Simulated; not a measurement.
# How long does r²SCAN take for CF2OSi?

CF2OSi has 5 atoms, and is taken here as neutral and with spin multiplicity 1. A run at the r²SCAN-D4/def2-SVP level (74 basis functions) took 1.7 s, on 1 thread of an Arm Neoverse V1.

Neighbour distances: Si–F 1.62 Å, Si–O 1.66 Å, C–F 1.36 Å, C–O 1.26 Å. Single points, computed with an electronic-structure code. Each one ran with 1 thread of an Arm Neoverse V1.

| Method | Basis | Energy (hartree) | Wall time | Notes |
| --- | --- | --- | --- | --- |
| r²SCAN-D4 | def2-SVP (74 functions) | −601.97512 | 1.7 s | no search from other starts |
| HF | STO-3G (29 functions) | −592.88100 | 0.16 s |  |

No ratio is drawn from the two times, since the runs differ in settings.

The r²SCAN-D4/def2-SVP run was launched with `dft run input.yaml --threads 1 --pin off --max-ram 2610MiB --events-out events.jsonl --progress --plain --runs-dir runs`.

Each time is the wall time of a single run on a host shared with other jobs, which makes it rough. The program was a development build of December 2026, and later builds may differ in speed. Unless noted, its times include a search for a lower state from other starts. Results belong to these settings; their convergence is not shown here.
